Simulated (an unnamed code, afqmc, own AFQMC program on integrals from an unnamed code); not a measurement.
What PBE cost for C2H6N

C2H6N has 9 atoms, and is taken here with a charge of −1 and with spin multiplicity 3, which need not be its ground state.

Neighbour distances: C–N 1.40 Å, C–H 1.11 to 1.14 Å. The geometry need not be a minimum. Single points, run with the unnamed code. Settings: unrestricted.

Method   Basis                        Energy (hartree)  Correlation energy (hartree)  Wall time  Hardware                                           Notes
PBE      def2-TZVPD (165 functions)   −134.32518        –                             19 s       1 thread, AMD EPYC 7R13 (Zen 3)
r²SCAN   def2-TZVPD (165 functions)   −134.41924        –                             29 s       1 thread, AMD EPYC 7R13 (Zen 3)
B3LYP    def2-TZVPD (165 functions)   −134.51089        –                             12 s       1 thread, AMD EPYC 7R13 (Zen 3)
PBE0     def2-TZVPD (165 functions)   −134.33652        –                             15 s       1 thread, AMD EPYC 7R13 (Zen 3)
ωB97M-V  def2-TZVPD (165 functions)   −134.41206        –                             70 s       1 thread, AMD EPYC 7R13 (Zen 3)
B2PLYP   def2-TZVPD (165 functions)   −134.36682        –                             19 s       1 thread, AMD EPYC 7R13 (Zen 3)                    3 frozen orbitals
CCSD(T)  def2-TZVPPD (213 functions)  −134.21000        −0.61154                      19 s       1 × NVIDIA H100 + 1 thread, AMD EPYC 7R13 (Zen 3)  3 frozen orbitals
CCSD(T)  def2-QZVPPD (387 functions)  −134.25745        −0.63777                      4.0 min    1 × NVIDIA H100 + 1 thread, AMD EPYC 7R13 (Zen 3)  3 frozen orbitals

No ratio to PBE/def2-TZVPD is drawn for the higher levels, because of different hardware or settings or searches for a lower state. The highest filled level lies above zero in at least one run, where the extra charge is then held only by the finite basis.

The geometry is the same as above. Single point, run with afqmc (an in-house AFQMC program). Settings: def2-TZVPD (165 functions); unrestricted; 20 correlated electrons; integrals made beforehand. AFQMC/CISD (phaseless, with the CISD trial state; statistical error 0.64 millihartree) on one NVIDIA H100 GPU and 2 threads of an AMD EPYC 7R13 (Zen 3). Result: energy −134.19639 hartree.

The AFQMC/CISD/def2-TZVPD run was launched with:
    afqmc ham --method phaseless --trial cisd --walkers 300 --populations 10 --least-time 60 --time-step 0.005 --steps-per-block 50 --equilibration-blocks 28 --max-blocks 4000 --target-error 0.00027 --factor-cut 1e-05 --start spin_pure --seed 9480 --release-times 0.24,0.51,0.99,1.5 --release-step 0.03 --release-every 4 --taylor-order 6

Times are wall-clock times, each measured once on a host shared with other jobs, which makes it rough. Other jobs may have used the GPU too. The times of the unnamed code are those of a development build of December 2026. Unless noted, its times include a search for a lower state from other starts. The results hold for the settings shown, and need not be converged.
